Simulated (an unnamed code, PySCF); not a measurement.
Timings for C4H10Ge: r²SCAN, CCSD(T) and more

C4H10Ge (SMILES C[CH]1C[CH2][GeH2]1) has 15 atoms, and is taken here as neutral and with spin multiplicity 1. A run at the CCSD(T)/def2-SVP level (138 basis functions) needed 24 s in the unnamed code, on 4 threads of an Arm Neoverse V1.

Neighbour distances: Ge–C 1.98 to 1.99 Å, C–C 1.52 to 1.55 Å, Ge–H 1.54 Å, C–H 1.10 to 1.11 Å. Single points, run with the unnamed code. Hardware for each run: 4 threads of an Arm Neoverse V1.

Method   Basis                       Energy (hartree)  Correlation energy (hartree)  Wall time  Notes
MP2      def2-TZVPP (312 functions)  −2233.64195       −0.95989                      7.8 s      13 frozen orbitals
CCSD(T)  def2-SVP (138 functions)    −2233.13733       −0.88851                      24 s       13 frozen orbitals

No cost ratio is given, since the runs differ in settings.

Another geometry was used too. Neighbour distances: Ge–C 1.98 to 1.99 Å, C–C 1.51 to 1.55 Å, Ge–H 1.54 Å, C–H 1.10 Å. TDDFT calculation with polarisability, run with PySCF 2.14.0 (with in-house routines). Settings: def2-SVPD (198 functions); density fitting; continuum solvent, dichloromethane; B3LYP (6 singlets). Result: lowest singlet excitation 6.33 eV, HOMO–LUMO gap 7.21 eV.

Another geometry was used too. Neighbour distances: Ge–C 1.99 to 2.01 Å, C–C 1.52 to 1.55 Å, Ge–H 1.51 Å, C–H 1.09 Å. Single point, run with the unnamed code. Settings: def2-SVP (138 functions); no search from other starts. r²SCAN-D4 took 2.1 s on 4 threads of an Arm Neoverse V1. Result: energy −2234.93085 hartree.

The CCSD(T)/def2-SVP run was launched with:
    dft run input.yaml --threads 4 --pin off --max-ram 7830MiB --events-out events.jsonl --progress --plain --runs-dir runs

Times are wall-clock times, each measured once on a host shared with other jobs, which makes it rough. The times of the unnamed code are those of a development build of December 2026. Unless noted, its times include a search for a lower state from other starts. The results hold for the settings shown, and need not be converged.
